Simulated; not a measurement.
Timings for AsF2: PBE, CCSDT(Q) and more

AsF2 has 3 atoms, and is taken here with a charge of +1 and with spin multiplicity 5, which need not be its ground state. A run at the CCSDT(Q)/cc-pVDZ level (55 basis functions) took 96 s, on 1 thread of an Arm Neoverse V2.

Neighbour distances: As–F 1.80 Å. Single points, run with an electronic-structure code.

Method     Basis                       Energy (hartree)  Correlation energy (hartree)  Wall time  Hardware                                            Notes
PBE        cc-pVDZ (55 functions)      −2434.38152       –                             4.1 s      1 thread, Arm Neoverse V2                           unrestricted
B97M-V     cc-pVDZ (55 functions)      −2434.40139       –                             22 s       1 thread, Arm Neoverse V2                           unrestricted
r²SCAN     cc-pVDZ (55 functions)      −2434.80461       –                             22 s       1 thread, Arm Neoverse V2                           unrestricted; also forces
HF         cc-pVDZ (55 functions)      −2432.48965       –                             2.6 s      1 thread, Arm Neoverse V2                           unrestricted
B3LYP      cc-pVDZ (55 functions)      −2434.91181       –                             3.4 s      1 thread, Arm Neoverse V2                           unrestricted
CAM-B3LYP  cc-pVDZ (55 functions)      −2434.93640       –                             8.5 s      1 thread, Arm Neoverse V2                           unrestricted
PBE0       cc-pVDZ (55 functions)      −2434.41534       –                             4.4 s      1 thread, Arm Neoverse V2                           unrestricted; also forces
B2PLYP     cc-pVDZ (55 functions)      −2434.30798       –                             9.0 s      1 thread, Arm Neoverse V2                           16 frozen orbitals; unrestricted
MP2        6-31G (47 functions)        −2432.48782       −0.35593                      0.96 s     1 thread, Arm Neoverse V2                           11 frozen orbitals; unrestricted; no search from other starts
RPA@PBE    cc-pVDZ (55 functions)      −2433.11884       −0.77716                      8.5 s      1 thread, Arm Neoverse V2                           16 frozen orbitals; unrestricted
CCSD(T)    cc-pVDZ (55 functions)      −2432.89497       −0.40532                      21 s       1 thread, Arm Neoverse V2                           16 frozen orbitals; unrestricted
CCSD(T)    def2-TZVPP (110 functions)  −2433.15059       −0.56549                      12 s       1 × NVIDIA H100 + 2 threads, AMD EPYC 7R13 (Zen 3)  16 frozen orbitals; restricted open-shell
CCSDT(Q)   cc-pVDZ (55 functions)      −2432.90039       −0.41072                      96 s       1 thread, Arm Neoverse V2                           16 frozen orbitals; unrestricted

No ratio to PBE/cc-pVDZ is drawn for the higher levels, because of different hardware or settings or searches for a lower state. CCSDT(Q)/cc-pVDZ lies 5.42 millihartree below CCSD(T)/cc-pVDZ. The T1 diagnostic reaches 0.058, so coupled cluster is less dependable here than usual.

The CCSDT(Q)/cc-pVDZ run was launched with:
    dft run in.yaml --threads 1 --pin off --events-out ev --progress --plain --max-ram 2393MiB

Times are wall-clock times, each measured once on a shared host, where other jobs can slow it. Other jobs may have used the GPU too. The times of the program are those of a development build of December 2026. Unless noted, its times include a search for a lower state from other starts. Results belong to these settings; their convergence is not shown here.
